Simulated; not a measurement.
# How long does r²SCAN take for La2SnO5?

The system is a crystal of composition La2SnO5. A run at the r²SCAN level (16 atoms, 6×6×2 k mesh) took 2.0 min, on 1 thread of an Arm Neoverse V1.

Cell: 16 atoms, space group Cmcm, edges of 6.385, 6.385 and 11.181 Å, angles of 90°, 90° and 141°, 17.94 Å³ per atom. Single points with forces and stress, run with an electronic-structure code. Settings: a 6×6×2 k mesh; no spin polarisation. Hardware for each run: 1 thread of an Arm Neoverse V1.

| Method | Basis | Gap (eV) | Pressure (GPa) | Largest force (eV/Å) | Wall time | Notes |
| --- | --- | --- | --- | --- | --- | --- |
| PBE | PAW, 420 eV | 2.85 | 0.0 | 0.005 | 5.1 min | also bands on a path, DOS, populations and fields on a grid |
| r²SCAN | PAW, 500 eV | 3.33 | −2.5 | 0.405 | 2.0 min |  |

No ratio is drawn from the two times, since the runs differ in settings.

The r²SCAN run was launched with `dft run input.yaml --threads 1 --pin off --max-ram 2560MiB --backend cpu --events-out ev --progress --plain --runs-dir out`.

Times are wall-clock times, each measured once on a host shared with other jobs, which makes it rough. The times of the program are those of a development build of December 2026. Gaps are read on the k mesh, which can miss the band edges. Results belong to these settings; their convergence is not shown here.
